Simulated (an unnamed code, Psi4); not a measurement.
The cost of calculations on BiF3

BiF3 has 4 atoms, and is taken here with a charge of −1 and with spin multiplicity 2. A run at the PBE0-D4/def2-TZVPD level (176 basis functions) needed 7.5 s in the unnamed code, on 4 threads of an Arm Neoverse V1, building on an earlier run.

Neighbour distances: Bi–F 2.02 Å. Single points, run with the unnamed code. Settings: def2-TZVPD (176 functions); unrestricted; no search from other starts; core potential; started from an earlier run. Each one ran with 4 threads of an Arm Neoverse V1.

Method     Energy (hartree)  Wall time
PBE-D4     −514.16843        5.5 s
r²SCAN-D4  −514.38992        13 s
PBE0-D4    −514.12201        7.5 s

No ratio to PBE-D4 is drawn for r²SCAN-D4 or PBE0-D4, because of a start from an earlier run. The highest filled level lies above zero in at least one run, where the extra charge is then held only by the finite basis.

Neighbour distances: Bi–F 2.02 Å. Single points, computed with Psi4 1.11. Settings: unrestricted; core potential.

Method      Basis                      Energy (hartree)  Notes
CAM-B3LYP   def2-QZVP (253 functions)  −514.34071        density fitting
DSD-PBEP86  def2-SVPD (101 functions)  −513.04985        7 frozen orbitals; density fitting for correlation

The highest filled level lies above zero in at least one run, where the extra charge is then held only by the finite basis.

The PBE0-D4/def2-TZVPD run was launched with:
    dft run in.yaml --threads 4 --pin off --events-out ev --progress --plain --max-ram 3916MiB

Each time is the wall time of a single run on a host shared with other jobs, which makes it rough. The times of the unnamed code are those of a development build of December 2026. The results hold for the settings shown, and need not be converged.
